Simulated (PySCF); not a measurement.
# How long does PBE0 take for C5H11GeNO2?

C5H11GeNO2 (SMILES O=[C](O)[GeH2][N]1CCCC1) has 20 atoms, and is taken here as neutral and with spin multiplicity 1. An NMR calculation at the PBE0/pcSseg-1 level (232 basis functions) took 64 s in PySCF, on 1 thread of an Arm Neoverse V2. Every run below took under five minutes.

Neighbour distances include: Ge–N 1.83 Å, Ge–C 2.00 Å, C–O 1.20 to 1.34 Å, C–N 1.45 Å. NMR calculations, computed with PySCF 2.14.0 (with in-house routines). Settings: pcSseg-1 (232 functions); density fitting. Each run used 1 thread of an Arm Neoverse V2.

| Method | Mean C shielding (ppm) | Mean H shielding (ppm) | HOMO–LUMO gap (eV) | Wall time | Notes |
| --- | --- | --- | --- | --- | --- |
| PBE0 | 116.8 | 28.21 | 5.80 | 64 s | also field gradients and fields on a grid |
| ωB97X-D | 116.8 | 28.35 | 9.47 | 84 s |  |

No ratio is drawn from the two times, since the runs differ in settings.

Each time is the wall time of a single run on a host shared with other jobs, which makes it rough. The results hold for the settings shown, and need not be converged.
